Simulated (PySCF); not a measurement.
The cost of calculations on C3H12BPS

C3H12BPS (SMILES CC[S+](C)[BH2-]P) has 18 atoms, and is taken here as neutral and with spin multiplicity 1. An NMR calculation at the PBE0/pcSseg-1 level (176 basis functions) needed 18 s in PySCF, on 1 thread of an Arm Neoverse V2. Every run below took under five minutes.

Neighbour distances include: C–S 1.82 to 1.83 Å, B–S 1.99 Å, B–P 1.97 Å, C–C 1.52 Å. NMR calculations, run with PySCF 2.14.0 (with in-house routines). Settings: density fitting. Each run used 1 thread of an Arm Neoverse V2.

Method   Basis                         Mean C shielding (ppm)  Mean H shielding (ppm)  HOMO–LUMO gap (eV)  Wall time  Notes
HCTH407  ANO-RCC-VDZP (152 functions)  161.1                   29.73                   4.30                77 s
PBE0     pcSseg-1 (176 functions)      162.4                   29.80                   6.54                18 s       also field gradients

No cost ratio is given, since the runs differ in settings.

Each time is the wall time of a single run on a host shared with other jobs, which makes it rough. Results belong to these settings; their convergence is not shown here.
